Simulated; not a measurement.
# The cost of calculations on AlBH3I

AlBH3I has 6 atoms, and is taken here as neutral and with spin multiplicity 1. A run at the CCSD(T)/def2-TZVPP level (165 basis functions) took 19 s, on 2 threads of an Intel Xeon 6975P-C (Granite Rapids).

Neighbour distances: B–I 2.05 Å, Al–B 2.07 Å, I–H 1.79 Å, Al–H 1.59 Å. Single points, computed with an electronic-structure code. Settings: def2-TZVPP (165 functions); core potential. Hardware for each run: 2 threads of an Intel Xeon 6975P-C (Granite Rapids).

| Method | Energy (hartree) | Correlation energy (hartree) | HOMO–LUMO gap (eV) | Wall time | Notes |
| --- | --- | --- | --- | --- | --- |
| PBE-D4 | −566.45704 | – | – | 0.90 s |  |
| r²SCAN-D4 | −566.71351 | – | – | 1.8 s |  |
| B3LYP-D4 | −566.77674 | – | – | 1.3 s |  |
| PBE0-D4 | −566.50351 | – | 3.17 | 1.3 s |  |
| ωB97M-V | −566.57446 | – | – | 4.5 s |  |
| CCSD(T) | −565.56223 | −0.72074 | – | 19 s | 10 frozen orbitals |

With matching settings and hardware, ωB97M-V took about 2.5 times as long as r²SCAN-D4, and CCSD(T) about 10 times.

The CCSD(T) run was launched with `dft run in.yaml --threads 2 --pin off --events-out ev --progress --plain --max-ram 4352MiB`.

Each time is the wall time of a single run on a host shared with other jobs, which makes it rough. The times of the program are those of a development build of December 2026. Unless noted, its times include a search for a lower state from other starts. Results belong to these settings; their convergence is not shown here.
